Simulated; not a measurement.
# How long does B3LYP take for CH9BN2Si?

CH9BN2Si (SMILES B[Si](C)(N)N) has 14 atoms, and is taken here as neutral and with spin multiplicity 1. A geometry optimisation at the B3LYP-D4/STO-3G level (38 basis functions) took 91 s, on 1 thread of an Intel Xeon Platinum 8259CL (Cascade Lake). Every run below took under five minutes.

Neighbour distances at the start include: Si–N 1.72 to 1.81 Å, Si–C 1.84 Å, B–Si 1.88 Å, N–H 1.03 to 1.07 Å. Geometry optimisations, computed with an electronic-structure code.

| Method | Basis | Energy (hartree) | Dipole (D) | Wall time | Hardware |
| --- | --- | --- | --- | --- | --- |
| PBE-D4 | def2-SVP (119 functions) | −466.80822 | 3.83 | 26 s | 4 threads, Arm Neoverse V1 |
| B3LYP-D4 | STO-3G (38 functions) | −461.79670 | 1.36 | 91 s | 1 thread, Intel Xeon Platinum 8259CL (Cascade Lake) |

No ratio is drawn from the two times, since the runs differ in hardware and settings.

The B3LYP-D4/STO-3G run was launched with `dft run input.yaml --threads 1 --pin off --max-ram 2048MiB --backend cpu --events-out ev --progress --plain --runs-dir out`.

Times are wall-clock times, each measured once on a shared host, where other jobs can slow it. The times of the program are those of a development build of December 2026. Unless noted, its times include a search for a lower state from other starts. Results belong to these settings; their convergence is not shown here.
